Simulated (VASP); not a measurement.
# How long does r²SCAN take for Be3Mn?

The system is a crystal of composition Be3Mn. A run at the r²SCAN level (4 atoms, 10×10×10 k mesh) needed 3.7 min in VASP, with 1 MPI rank on an Intel Xeon Platinum 8259CL (Cascade Lake).

Cell: 4 atoms, space group Pm-3m, edges of 3.252 Å, angles of 90°, 8.60 Å³ per atom. Single points with populations and fields on a grid, computed with VASP 6.6.1. Settings: spin-polarised.

| Method | Basis | k mesh | Gap (eV) | Pressure (GPa) | Net moment (μB) | Wall time | Hardware |
| --- | --- | --- | --- | --- | --- | --- | --- |
| PBE | PAW (Be, Mn_pv), 600 eV | 12×12×12 | none | −0.3 | 0.97 | 2.8 min | 1 MPI rank, Intel Xeon Platinum 8375C (Ice Lake) |
| r²SCAN | PAW (Be, Mn_pv), 520 eV | 10×10×10 | none | 0.4 | 1.29 | 3.7 min | 1 MPI rank, Intel Xeon Platinum 8259CL (Cascade Lake) |

No cost ratio is given, since the runs differ in hardware and settings. The time of r²SCAN includes a first step with PBE, which took 54 s.

Each step of the r²SCAN run was launched with `mpirun -np 1 vasp_std > vasp.out`.

Times are wall-clock times, each measured once on a shared host, where other jobs can slow it. Results belong to these settings; their convergence is not shown here.
